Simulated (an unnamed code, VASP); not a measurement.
# AlBAs2: PBE and r²SCAN

The system is a crystal of composition AlBAs2. A relaxation of cell and atoms at the r²SCAN level (4 atoms, 12×12×6 k mesh) took 1.8 min in the unnamed code, on 1 thread of an Intel Xeon Platinum 8375C (Ice Lake).

Starting cell: 4 atoms, space group P3m1, edges of 3.679, 3.679 and 6.231 Å, angles of 90°, 90° and 120°, 18.26 Å³ per atom. Relaxation of cell and atoms, computed with the unnamed code. Settings: plane waves to 500 eV with PAW; a 12×12×6 k mesh; no spin polarisation. r²SCAN took 1.8 min on 1 thread of an Intel Xeon Platinum 8375C (Ice Lake). Result: relaxed volume 18.25 Å³/atom, gap 0.61 eV.

Starting cell: 4 atoms, space group P3m1, edges of 3.683, 3.683 and 6.052 Å, angles of 90°, 90° and 120°, 17.77 Å³ per atom. Relaxation of cell and atoms, computed with VASP 6.6.1. Settings: plane waves to 500 eV with PAW (Al, As, B); a 6×6×4 k mesh; no spin polarisation. PBE result: relaxed volume 18.69 Å³/atom, gap 0.26 eV.

The r²SCAN run was launched with `dft run input.yaml --threads 1 --pin off --max-ram 2560MiB --backend cpu --events-out ev --progress --plain --runs-dir out`.

Times are wall-clock times, each measured once on a shared host, where other jobs can slow it. The unnamed code was a development build of December 2026, and later builds may differ in speed. Gaps are read on the k mesh, which can miss the band edges. Results belong to these settings; their convergence is not shown here.
